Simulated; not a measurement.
# GaAsH6O3: results and run times by method

GaAsH6O3 has 11 atoms, and is taken here with a charge of −1 and with spin multiplicity 2. A run at the PBE0/def2-SVPD level (193 basis functions) took 11 s, on 2 threads of an Intel Xeon Platinum 8259CL (Cascade Lake). Every run below took under a minute.

Neighbour distances: Ga–As 2.70 Å, Ga–O 1.79 Å, As–H 1.51 Å, O–H 0.96 Å. Single point, computed with an electronic-structure code. Settings: def2-SVPD (193 functions); unrestricted; no search from other starts. PBE0 took 11 s on 2 threads of an Intel Xeon Platinum 8259CL (Cascade Lake). Result: energy −4388.63561 hartree.

Another geometry was used too. Neighbour distances: Ga–As 2.71 Å, Ga–O 1.79 to 1.80 Å, As–H 1.51 Å, O–H 0.96 Å. Single point, run with an electronic-structure code. Settings: def2-TZVPD (282 functions); unrestricted. PBE took 15 s on 4 threads of an Arm Neoverse V2. Result: energy −4389.32746 hartree.

The PBE0/def2-SVPD run was launched with `dft run input.yaml --threads 2 --pin off --max-ram 6090MiB --events-out events.jsonl --progress --plain --runs-dir runs`.

Times are wall-clock times, each measured once on a host shared with other jobs, which makes it rough. The program was a development build of December 2026, and later builds may differ in speed. Unless noted, its times include a search for a lower state from other starts. Results belong to these settings; their convergence is not shown here.
